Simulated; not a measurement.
# BeZnSnH2S at 2 levels of theory: results, times and hardware

BeZnSnH2S (SMILES [BeH-]1[S+]=[SnH][Zn]1) has 6 atoms, and is taken here as neutral and with spin multiplicity 1. A run at the r²SCAN-D4/def2-SVP level (94 basis functions) finished in 6.0 s, on 1 thread of an Intel Xeon at 2.5 GHz (Skylake/Cascade Lake). Every run below took under a minute.

Neighbour distances include: Zn–Sn 3.17 Å, Sn–S 2.39 Å, Be–Zn 2.31 Å, Be–S 1.95 Å. Single points, run with an electronic-structure code. Each one ran with 1 thread of an Intel Xeon at 2.5 GHz (Skylake/Cascade Lake).

| Method | Basis | Energy (hartree) | Wall time | Notes |
| --- | --- | --- | --- | --- |
| r²SCAN-D4 | def2-SVP (94 functions) | −2407.49252 | 6.0 s | no search from other starts; core potential |
| HF | STO-3G (61 functions) | −8129.38002 | 17 s |  |

No cost ratio is given, since the runs differ in settings.

The r²SCAN-D4/def2-SVP run was launched with `dft run input.yaml --threads 1 --pin off --max-ram 2610MiB --events-out events.jsonl --progress --plain --runs-dir runs`.

Each time is the wall time of a single run on a host shared with other jobs, which makes it rough. The program was a development build of December 2026, and later builds may differ in speed. Unless noted, its times include a search for a lower state from other starts. The results hold for the settings shown, and need not be converged.
